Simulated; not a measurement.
# C2H7GeNa: results and run times by method

C2H7GeNa (SMILES C[CH2][GeH2][Na]) has 11 atoms, and is taken here as neutral and with spin multiplicity 1. A run at the CCSD(T)/def2-SVP level (110 basis functions) finished in 18 s, on 2 threads of an Arm Neoverse V1.

Neighbour distances include: Na–Ge 2.76 Å, Ge–C 2.00 Å, C–C 1.52 Å, Ge–H 1.57 Å. Single points, run with an electronic-structure code. Hardware for each run: 2 threads of an Arm Neoverse V1.

| Method | Basis | Energy (hartree) | Correlation energy (hartree) | HOMO–LUMO gap (eV) | Dipole (D) | Wall time | Notes |
| --- | --- | --- | --- | --- | --- | --- | --- |
| PBE0 | def2-TZVPD (226 functions) | −2319.27945 | – | 3.47 | 7.50 | 12 s | also forces |
| MP2 | def2-TZVPP (240 functions) | −2317.84829 | −0.79983 | – | – | 7.8 s | 12 frozen orbitals |
| CCSD(T) | def2-SVP (110 functions) | −2317.23627 | −0.59753 | – | – | 18 s | 12 frozen orbitals |

No ratio to PBE0/def2-TZVPD is drawn for MP2/def2-TZVPP or CCSD(T)/def2-SVP, since the runs differ in settings.

Another geometry was used too. Neighbour distances include: Na–Ge 2.65 Å, Ge–C 2.00 Å, C–C 1.52 Å, Ge–H 1.55 Å. Single point, run with an electronic-structure code. Settings: def2-SVP (110 functions); no search from other starts. r²SCAN-D4 took 3.3 s on 2 threads of an Arm Neoverse V1. Result: energy −2319.24347 hartree.

The CCSD(T)/def2-SVP run was launched with `dft run input.yaml --threads 2 --pin off --max-ram 4350MiB --events-out events.jsonl --progress --plain --runs-dir runs`.

Each time is the wall time of a single run on a shared host, where other jobs can slow it. The program was a development build of December 2026, and later builds may differ in speed. Unless noted, its times include a search for a lower state from other starts. The results hold for the settings shown, and need not be converged.
